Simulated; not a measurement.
# How long does PBE-QIDH take for CeCl6?

CeCl6 has 7 atoms, and is taken here with a charge of −2 and with spin multiplicity 1. A run at the PBE-QIDH/def2-TZVP level (315 basis functions) took 26 s, on 4 threads of an Arm Neoverse V1, building on an earlier run. Every run below took under a minute.

Neighbour distances: Ce–Cl 2.83 Å. Single points, computed with an electronic-structure code. Settings: def2-TZVP (315 functions); no search from other starts; core potential. Hardware for each run: 4 threads of an Arm Neoverse V1.
- PBE-D4 (started from an earlier run): 7.5 s; energy −3235.68683 hartree, HOMO–LUMO gap 1.10 eV
- PBE0-D4: 19 s; energy −3235.85182 hartree, HOMO–LUMO gap 3.17 eV
- PBE-QIDH (34 frozen orbitals; started from an earlier run): 26 s; energy −3235.20571 hartree

No ratio to PBE-D4 is drawn for PBE0-D4 or PBE-QIDH, because of different settings or a start from an earlier run. The highest filled level lies above zero in at least one run, where the extra charge is then held only by the finite basis.

The PBE-QIDH run was launched with `dft run in.yaml --threads 4 --pin off --events-out ev --progress --plain --max-ram 6963MiB`.

Times are wall-clock times, each measured once on a shared host, where other jobs can slow it. The times of the program are those of a development build of December 2026. The results hold for the settings shown, and need not be converged.
